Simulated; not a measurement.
# How long does r²SCAN take for Ga2TeS4?

The system is a crystal of composition Ga2TeS4. A run at the r²SCAN level (7 atoms, 4×4×10 k mesh) needed 14 s, on 1 thread of an AMD EPYC 9R45 (Zen 5). Every run below took under a minute.

Cell: 7 atoms, space group P4/mmm, edges of 8.583, 8.583 and 3.509 Å, angles of 90°, 36.93 Å³ per atom. Single points with forces and stress, computed with an electronic-structure code. Settings: a 4×4×10 k mesh; no spin polarisation. Hardware for each run: 1 thread of an AMD EPYC 9R45 (Zen 5).

| Method | Basis | Gap (eV) | Pressure (GPa) | Largest force (eV/Å) | Wall time | Notes |
| --- | --- | --- | --- | --- | --- | --- |
| PBE | PAW, 420 eV | none | 0.0 | 0.005 | 59 s | also bands on a path, DOS, Bader charges, populations and fields on a grid |
| r²SCAN | PAW, 500 eV | none | −1.1 | 0.177 | 14 s |  |

No ratio is drawn from the two times, since the runs differ in settings.

The r²SCAN run was launched with `dft run input.yaml --threads 1 --pin off --max-ram 2560MiB --backend cpu --events-out ev --progress --plain --runs-dir out`.

Each time is the wall time of a single run on a host shared with other jobs, which makes it rough. The times of the program are those of a development build of December 2026. The results hold for the settings shown, and need not be converged.
